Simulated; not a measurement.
# C2H6N at 12 levels of theory: results, times and hardware

C2H6N has 9 atoms, and is taken here as neutral and with spin multiplicity 2. A run at the CCSD(T)/def2-TZVPP level (177 basis functions) finished in 55 s, on 4 threads of a virtual AMD Turin. Every run below took under a minute.

Neighbour distances: C–N 1.26 Å, N–H 1.02 Å, C–H 1.08 to 1.10 Å. No bond of normal length joins CH3N and CH3, which come within 2.51 Å. Single points, run with an electronic-structure code. Settings: unrestricted. Each one ran with 4 threads of a virtual AMD Turin.

| Method | Basis | Energy (hartree) | Correlation energy (hartree) | Wall time | Notes |
| --- | --- | --- | --- | --- | --- |
| LDA | def2-TZVPP (177 functions) | −133.28040 | – | 1.0 s |  |
| PBE-D4 | def2-TZVPP (177 functions) | −134.34131 | – | 1.8 s |  |
| B97M-V | def2-TZVPP (177 functions) | −134.51146 | – | 4.9 s |  |
| r²SCAN-D4 | def2-TZVPP (177 functions) | −134.44047 | – | 3.2 s |  |
| HF | STO-3G (21 functions) | −131.90175 | – | 0.25 s |  |
| B3LYP-D4 | def2-TZVPP (177 functions) | −134.53942 | – | 1.9 s |  |
| PBE0-D4 | def2-TZVPP (177 functions) | −134.35628 | – | 2.3 s |  |
| ωB97M-V | def2-TZVPP (177 functions) | −134.44601 | – | 5.5 s |  |
| PBE-QIDH | def2-TZVPP (177 functions) | −134.33233 | – | 5.5 s | 3 frozen orbitals |
| MP2 | def2-QZVPP (351 functions) | −134.22215 | −0.56503 | 19 s | 3 frozen orbitals |
| RPA@PBE | def2-TZVPP (177 functions) | −134.53110 | −0.90771 | 3.6 s | 3 frozen orbitals |
| CCSD(T) | def2-TZVPP (177 functions) | −134.23970 | −0.58914 | 55 s | 3 frozen orbitals |

No ratio to PBE-D4/def2-TZVPP is drawn for the higher levels, because of different settings or searches for a lower state. ⟨S²⟩ of the unrestricted determinant reaches 1.00, against 0.75 for a pure spin state.

The CCSD(T)/def2-TZVPP run was launched with `dft run in.yaml --threads 4 --pin off --events-out ev --progress --plain --max-ram 9574MiB`.

Times are wall-clock times, each measured once on a host shared with other jobs, which makes it rough. The program was a development build of December 2026, and later builds may differ in speed. Unless noted, its times include a search for a lower state from other starts. The results hold for the settings shown, and need not be converged.
